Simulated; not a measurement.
# How long does r²SCAN take for PbAs?

The system is a crystal of composition PbAs. A run at the r²SCAN level (2 atoms, 16×16×16 k mesh) needed 1.7 min, on 1 thread of an Arm Neoverse N1. Every run below took under five minutes.

Cell: 2 atoms, space group Fm-3m, edges of 4.248 Å, angles of 60°, 27.10 Å³ per atom. Single points with forces, stress, bands on a path, DOS, Bader charges and populations, run with an electronic-structure code. Settings: a 16×16×16 k mesh; no spin polarisation. Each run used 1 thread of an Arm Neoverse N1.
- PBE (plane waves to 420 eV with PAW): 46 s; no gap, pressure 0.0 GPa
- r²SCAN (plane waves to 500 eV with PAW; also fields on a grid): 1.7 min; no gap, pressure −1.6 GPa

No cost ratio is given, since the runs differ in settings.

Starting cell: 2 atoms, space group Fm-3m, edges of 4.139 Å, angles of 60°, 25.06 Å³ per atom. Relaxation of cell and atoms, computed with an electronic-structure code. Settings: plane waves to 500 eV with PAW; a 12×12×12 k mesh; no spin polarisation. r²SCAN took 13 s on 1 thread of an AMD EPYC 9R45 (Zen 5). Result: relaxed volume 26.26 Å³/atom, no gap.

The r²SCAN (single point) run was launched with `dft run input.yaml --threads 1 --pin off --max-ram 2560MiB --backend cpu --events-out ev --progress --plain --runs-dir out`.

Times are wall-clock times, each measured once on a host shared with other jobs, which makes it rough. The times of the program are those of a development build of December 2026. The results hold for the settings shown, and need not be converged.
